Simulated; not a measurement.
# How long does CCSD(T) take for C4H8Ge?

C4H8Ge (SMILES C=[CH][GeH2][CH]=C) has 13 atoms, and is taken here as neutral and with spin multiplicity 1. A run at the CCSD(T)/def2-TZVPP level (284 basis functions) took 4.4 min, on 4 threads of an Intel Xeon Platinum 8375C (Ice Lake). Every run below took under five minutes.

Neighbour distances: Ge–C 1.94 Å, C–C 1.33 Å, Ge–H 1.54 Å, C–H 1.09 Å. Single points, run with an electronic-structure code. Each one ran with 4 threads of an Intel Xeon Platinum 8375C (Ice Lake).

| Method | Basis | Energy (hartree) | Correlation energy (hartree) | HOMO–LUMO gap (eV) | Dipole (D) | Wall time | Notes |
| --- | --- | --- | --- | --- | --- | --- | --- |
| LDA | def2-TZVPP (284 functions) | −2229.58110 | – | 5.09 | – | 2.6 s |  |
| revPBE-D4 | def2-TZVPP (284 functions) | −2234.06244 | – | 5.22 | – | 3.3 s |  |
| B97M-V | def2-TZVPP (284 functions) | −2233.85912 | – | 5.65 | – | 13 s |  |
| r²SCAN-D4 | def2-TZVPP (284 functions) | −2234.13235 | – | 5.61 | 0.71 | 6.0 s | also forces |
| BHLYP-D4 | def2-TZVPP (284 functions) | −2234.13183 | – | 9.29 | – | 7.0 s |  |
| HSE06-D4 | def2-TZVPP (284 functions) | −2233.77649 | – | 6.50 | – | 8.1 s |  |
| PBE0-D4 | def2-TZVPP (284 functions) | −2233.78645 | – | 7.28 | – | 4.0 s |  |
| PBE-QIDH | def2-TZVPP (284 functions) | −2233.42704 | – | – | – | 11 s | 13 frozen orbitals |
| MP2 | def2-QZVPP (557 functions) | −2232.76386 | −1.21484 | – | – | 47 s | 13 frozen orbitals |
| RPA@PBE | def2-TZVPP (284 functions) | −2232.93878 | −1.50369 | – | – | 9.0 s | 13 frozen orbitals |
| CCSD(T) | def2-TZVPP (284 functions) | −2232.49706 | −0.99662 | – | – | 4.4 min | 13 frozen orbitals |

At the same numerical settings on the same kind of machine, PBE-QIDH/def2-TZVPP took about 4.2 times as long as LDA/def2-TZVPP, RPA@PBE/def2-TZVPP about 3.5 times and CCSD(T)/def2-TZVPP about 100 times. No ratio to LDA/def2-TZVPP is drawn for r²SCAN-D4/def2-TZVPP or MP2/def2-QZVPP, since the runs differ in settings.

Another geometry was used too. Neighbour distances: Ge–C 1.96 Å, C–C 1.35 Å, Ge–H 1.56 Å, C–H 1.10 to 1.11 Å. Single points, computed with an electronic-structure code. Settings: def2-TZVP (220 functions); no search from other starts; started from an earlier run.

| Method | Energy (hartree) | Correlation energy (hartree) | HOMO–LUMO gap (eV) | Wall time | Hardware | Notes |
| --- | --- | --- | --- | --- | --- | --- |
| PBE-D4 | −2233.70868 | – | 5.04 | 2.5 s | 2 threads, AMD EPYC 7R13 (Zen 3) |  |
| CCSD(T) | −2232.47445 | −0.97754 | – | 11 s | 1 × NVIDIA H100 + 2 threads, AMD EPYC 7R13 (Zen 3) | 13 frozen orbitals |

No ratio is drawn from the two times, since the runs differ in hardware.

The CCSD(T)/def2-TZVPP run was launched with `dft run in.yaml --threads 4 --pin off --events-out ev --progress --plain --max-ram 11315MiB`.

Times are wall-clock times, each measured once on a shared host, where other jobs can slow it. Other jobs may have used the GPU too. The program was a development build of December 2026, and later builds may differ in speed. Unless noted, its times include a search for a lower state from other starts. The results hold for the settings shown, and need not be converged.
